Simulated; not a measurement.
# Timings for CH3F2Ge: HF and r²SCAN

CH3F2Ge has 7 atoms, and is taken here with a charge of +1 and with spin multiplicity 1. A run at the r²SCAN-D4/def2-SVP level (89 basis functions) took 1.4 s, on 2 threads of an Arm Neoverse V1. Every run below took under ten seconds.

Neighbour distances: Ge–F 1.73 Å, C–F 1.45 Å, C–H 1.09 Å. No bond of normal length joins CH3F and GeF, which come within 2.22 Å. Single points, run with an electronic-structure code. Each one ran with 2 threads of an Arm Neoverse V1.

| Method | Basis | Energy (hartree) | Wall time | Notes |
| --- | --- | --- | --- | --- |
| r²SCAN-D4 | def2-SVP (89 functions) | −2315.77265 | 1.4 s | no search from other starts |
| HF | STO-3G (36 functions) | −2286.78926 | 0.16 s |  |

No ratio is drawn from the two times, since the runs differ in settings.

The r²SCAN-D4/def2-SVP run was launched with `dft run input.yaml --threads 2 --pin off --max-ram 4350MiB --events-out events.jsonl --progress --plain --runs-dir runs`.

Each time is the wall time of a single run on a host shared with other jobs, which makes it rough. The times of the program are those of a development build of December 2026. Unless noted, its times include a search for a lower state from other starts. The results hold for the settings shown, and need not be converged.
